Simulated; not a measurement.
Pt3Si: results and run times by method

Pt3Si has 4 atoms, and is taken here as neutral and with spin multiplicity 1. A run at the CCSD(T)/def2-TZVP level (157 basis functions) took 4.6 min, on 2 threads of an Arm Neoverse V2, building on an earlier run. Every run below took under five minutes.

Neighbour distances: Pt–Pt 2.63 Å, Pt–Si 2.32 Å. Single points, run with an electronic-structure code. Settings: def2-TZVP (157 functions); no search from other starts; core potential; started from an earlier run. Each one ran with 2 threads of an Arm Neoverse V2.

Method     Energy (hartree)  Correlation energy (hartree)  HOMO–LUMO gap (eV)  Dipole (D)  Wall time  Notes
PBE-D4     −647.63541        –                             0.45                –           3.7 s
revPBE-D4  −647.84939        –                             0.47                –           3.7 s
r²SCAN-D4  −647.74624        –                             0.61                0.53        12 s       also forces
HF         −644.17861        –                             7.27                –           3.1 s
HSE06-D4   −647.45608        –                             1.44                –           6.0 s
PBE0-D4    −647.46180        –                             2.19                –           5.5 s
ωB97X-V    −647.39879        –                             6.14                –           17 s
RPA@PBE    −646.03649        −1.96167                      –                   –           25 s       5 frozen orbitals
CCSD(T)    −645.62757        −1.44896                      –                   –           4.6 min    5 frozen orbitals

No ratio to PBE-D4 is drawn for the higher levels, because of different settings or a start from an earlier run.

The CCSD(T) run was launched with:
    dft run in.yaml --threads 2 --pin off --events-out ev --progress --plain --max-ram 4352MiB

Times are wall-clock times, each measured once on a host shared with other jobs, which makes it rough. The times of the program are those of a development build of December 2026. Results belong to these settings; their convergence is not shown here.
